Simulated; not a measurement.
The cost of calculations on MnGa63As64

The system is a supercell of composition MnGa63As64 with a charge of −2 per cell. A run at the HSE06 level (128 atoms, 1×1×1 shifted k mesh) took 11 min, on one NVIDIA GB300 GPU and 32 threads of an Arm Neoverse V2.

Cell: 128 atoms, edges of 16.009 Å, angles of 60°, 22.67 Å³ per atom. Single points with forces, populations and analysis of states, computed with an electronic-structure code. Settings: a 1×1×1 shifted k mesh; spin-polarised; symmetry off. Each one ran with one NVIDIA GB300 GPU and 32 threads of an Arm Neoverse V2.

Method  Basis        Gap (eV)  Largest force (eV/Å)  Net moment (μB)  Wall time
r²SCAN  PAW, 500 eV  0.04      0.427                 4.21             55 s
HSE06   PAW, 420 eV  –         0.644                 –                11 min

No cost ratio is given, since the runs differ in settings. At one k point in this cell, the results of HSE06 may be off.

The HSE06 run was launched with:
    dft run in.yaml --threads 32 --pin off --max-ram 171000MiB --runs-dir r --events-out ev --progress --plain --backend cuda --devices 0,

Times are wall-clock times, each measured once on a shared host, where other jobs can slow it. Other jobs may have used the GPU too. The times of the program are those of a development build of December 2026. With spin, its times can include a search for a lower state. Gaps lie between the cell's highest filled and lowest empty level on the k mesh. Results belong to these settings; their convergence is not shown here.
